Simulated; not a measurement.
# How long does r²SCAN take for C2H10NSi?

C2H10NSi (SMILES CC[NH2+][SiH3]) has 14 atoms, and is taken here with a charge of +1 and with spin multiplicity 1. A run at the r²SCAN-D4/def2-SVP level (110 basis functions) took 1.9 s, on 2 threads of an Arm Neoverse V2. Every run below took under ten seconds.

Neighbour distances include: Si–N 1.92 Å, C–N 1.49 Å, C–C 1.52 Å, Si–H 1.46 Å. Single points, run with an electronic-structure code. Hardware for each run: 2 threads of an Arm Neoverse V2.
- r²SCAN-D4 (def2-SVP, 110 functions; no search from other starts): 1.9 s; energy −425.93337 hartree
- HF (STO-3G, 34 functions): 0.14 s; energy −419.86944 hartree

No ratio is drawn from the two times, since the runs differ in settings.

The r²SCAN-D4/def2-SVP run was launched with `dft run input.yaml --threads 2 --pin off --max-ram 4350MiB --events-out events.jsonl --progress --plain --runs-dir runs`.

Times are wall-clock times, each measured once on a shared host, where other jobs can slow it. The times of the program are those of a development build of December 2026. Unless noted, its times include a search for a lower state from other starts. Results belong to these settings; their convergence is not shown here.
